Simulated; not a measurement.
# C7H19NO3Ti: results and run times by method

C7H19NO3Ti has 31 atoms, and is taken here with a charge of +1 and with spin multiplicity 2. A run at the PBE0-D4/def2-SVP level (280 basis functions) needed 25 s, on 4 threads of an Arm Neoverse V1.

Neighbour distances include: Ti–O 1.80 Å, Ti–N 1.90 Å, Ti–C 2.84 Å, C–O 1.39 Å. Single points, run with an electronic-structure code. Settings: def2-SVP (280 functions); unrestricted; no search from other starts. Each run used 4 threads of an Arm Neoverse V1.
- PBE-D4 (started from an earlier run): 16 s; energy −1406.57857 hartree
- revPBE-D4 (started from an earlier run): 16 s; energy −1407.26929 hartree
- PBE0-D4: 25 s; energy −1406.61875 hartree

No ratio to PBE-D4 is drawn for PBE0-D4, since the runs differ in settings.

The PBE0-D4 run was launched with `dft run in.yaml --threads 4 --pin off --events-out ev --progress --plain --max-ram 6963MiB`.

Each time is the wall time of a single run on a shared host, where other jobs can slow it. The program was a development build of December 2026, and later builds may differ in speed. The results hold for the settings shown, and need not be converged.
